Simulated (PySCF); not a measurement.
# C9H9FO2: results and run times by method

C9H9FO2 (SMILES CCOC(=O)c1ccccc1F) has 21 atoms, and is taken here as neutral and with spin multiplicity 1. An NMR calculation at the PBE0/pcSseg-1 level (249 basis functions) took 2.5 min in PySCF, on 1 thread of an Intel Xeon at 2.5 GHz.

Neighbour distances: C–F 1.32 Å, C–O 1.21 to 1.43 Å, C–C 1.39 to 1.51 Å, C–H 1.09 to 1.10 Å. NMR calculations, run with PySCF 2.14.0 (with in-house routines). Settings: density fitting.

| Method | Basis | Mean C shielding (ppm) | Mean H shielding (ppm) | HOMO–LUMO gap (eV) | Wall time | Hardware | Notes |
| --- | --- | --- | --- | --- | --- | --- | --- |
| PBE0 | pcSseg-1 (249 functions) | 65.1 | 26.29 | 5.93 | 2.5 min | 1 thread, Intel Xeon at 2.5 GHz | continuum solvent, dichloromethane |
| mPW1PW91 | pcSseg-2 (558 functions) | 60.9 | 26.44 | 5.93 | 1.8 min | 2 threads, AMD EPYC 9R14 (Zen 4) |  |

No cost ratio is given, since the runs differ in hardware and settings.

Times are wall-clock times, each measured once on a host shared with other jobs, which makes it rough. Results belong to these settings; their convergence is not shown here.
